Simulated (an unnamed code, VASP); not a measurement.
# How long does r²SCAN take for MnBr2?

The system is a slab of composition MnBr2. A run at the r²SCAN+U level (3 atoms, 8×8×1 k mesh) needed 5.6 min in VASP, with 1 MPI rank on an Intel Xeon 6975P-C (Granite Rapids).

Starting cell: 3 atoms, edges of 3.527, 3.527 and 22.992 Å, angles of 90°, 90° and 120°. Relaxation of the atoms and part of the cell, run with the unnamed code. Further output: populations. Settings: plane waves to 420 eV with PAW; a 12×12×1 k mesh; spin-polarised; PBE-D3(BJ). Result: gap 1.45 eV, net moment 5.00 μB.

Another structure of this composition: 3 atoms, edges of 3.943, 3.943 and 18.040 Å, angles of 90°, 90° and 120°. Single point with forces, stress and populations, computed with VASP 6.6.1. Settings: plane waves to 520 eV with PAW (Br, Mn_pv); an 8×8×1 k mesh; spin-polarised. r²SCAN+U (U = 3.9 eV on Mn) took 5.6 min with 1 MPI rank on an Intel Xeon 6975P-C (Granite Rapids). Result: gap 4.45 eV, largest force 0.087 eV/Å, net moment 5.00 μB.

The time of r²SCAN+U includes a first step with PBE, which took 76 s.

Each step of the r²SCAN+U run was launched with `mpirun -np 1 vasp_std > vasp.out`.

Each time is the wall time of a single run on a shared host, where other jobs can slow it. Gaps lie between the cell's highest filled and lowest empty level on the k mesh. Results belong to these settings; their convergence is not shown here.
